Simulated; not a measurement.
# The cost of calculations on Nb4N4

Nb4N4 has 8 atoms, and is taken here with a charge of +1 and with spin multiplicity 2. A run at the PBE0-D4/def2-TZVP level (284 basis functions) needed 45 s, on 4 threads of an Arm Neoverse V2. Every run below took under a minute.

Neighbour distances: Nb–Nb 2.51 to 2.90 Å, Nb–N 1.82 to 2.20 Å, N–N 1.30 Å. Single points, computed with an electronic-structure code. Settings: def2-TZVP (284 functions); unrestricted; no search from other starts; core potential. Each run used 4 threads of an Arm Neoverse V2.
- PBE-D4 (started from an earlier run): 16 s; energy −446.81732 hartree
- r²SCAN-D4 (started from an earlier run): 42 s; energy −446.92571 hartree
- PBE0-D4: 45 s; energy −446.59479 hartree

No ratio to PBE-D4 is drawn for r²SCAN-D4 or PBE0-D4, because of different settings or a start from an earlier run.

The PBE0-D4 run was launched with `dft run in.yaml --threads 4 --pin off --events-out ev --progress --plain --max-ram 4787MiB`.

Times are wall-clock times, each measured once on a host shared with other jobs, which makes it rough. The program was a development build of December 2026, and later builds may differ in speed. The results hold for the settings shown, and need not be converged.
